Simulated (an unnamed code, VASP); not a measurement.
# RbH at 8 levels of theory: results, times and hardware

The system is a crystal of composition RbH. A run at the G₀W₀@PBE level (2 atoms, 4×4×4 k mesh) took 80 s in the unnamed code, on 2 threads of an Arm Neoverse V1.

Cell: 2 atoms, space group F-43m, edges of 4.658 Å, angles of 60°, 35.72 Å³ per atom. Single points, run with the unnamed code. Settings: no spin polarisation.

| Method | Basis | k mesh | Gap (eV) | Pressure (GPa) | Correlation energy (eV/atom) | Wall time | Hardware | Notes |
| --- | --- | --- | --- | --- | --- | --- | --- | --- |
| PBE | PAW, 420 eV | 6×6×6 | 3.41 | 0.0 | – | 3.2 s | 2 threads, Arm Neoverse N1 | also forces, stress and bands on a path |
| r²SCAN | PAW, 500 eV | 4×4×4 | 3.74 | 0.0 | – | 1.1 s | 4 threads, Arm Neoverse V1 | also forces, stress and fields on a grid |
| HSE06 | PAW, 420 eV | 4×4×4 | 4.36 | 0.0 | – | 32 s | 2 threads, Arm Neoverse N1 | also forces, stress and bands on a path |
| PBE0 | PAW, 420 eV | 4×4×4 | 5.10 | 0.0 | – | 32 s | 2 threads, Arm Neoverse N1 | also forces, stress and bands on a path |
| RPA@PBE | norm-conserving potentials, 980 eV | 4×4×4 | – | – | −6.876 | 80 s | 1 × NVIDIA H100 + 2 threads, AMD EPYC 7R13 (Zen 3) | response to 244 eV, extrapolated |
| G₀W₀@HSE06 | PAW, 420 eV | 4×4×4 | 6.28 | – | – | 2.1 min | 2 threads, Arm Neoverse V1 | 268 empty bands; screening to 140 eV; contour deformation |
| G₀W₀@LDA | PAW, 420 eV | 4×4×4 | 5.39 | – | – | 69 s | 2 threads, Arm Neoverse V1 | 268 empty bands; screening to 140 eV; contour deformation |
| G₀W₀@PBE | PAW, 420 eV | 4×4×4 | 5.75 | – | – | 80 s | 2 threads, Arm Neoverse V1 | 268 empty bands; screening to 140 eV; plasmon pole |

No ratio to PBE is drawn for the higher levels, since the runs differ in hardware or settings. The 6.28 eV of G₀W₀@HSE06 is a quasiparticle gap; its starting point has 4.36 eV.

The starting cell is the same as above. Relaxation of cell and atoms, run with VASP 6.6.1. Settings: plane waves to 500 eV with PAW (H, Rb_sv); a 4×4×4 k mesh; no spin polarisation. HSE06 result: relaxed volume 35.52 Å³/atom, gap 4.36 eV.

HSE06 includes a first relaxation with PBE.

The G₀W₀@PBE run was launched with `dft run input.yaml --threads 2 --pin off --max-ram 3686MiB --backend cpu --events-out ev --progress --plain --runs-dir out`.

Each time is the wall time of a single run on a host shared with other jobs, which makes it rough. Other jobs may have used the GPU too. The unnamed code was a development build of December 2026, and later builds may differ in speed. Gaps are read on the k mesh, which can miss the band edges. The results hold for the settings shown, and need not be converged.
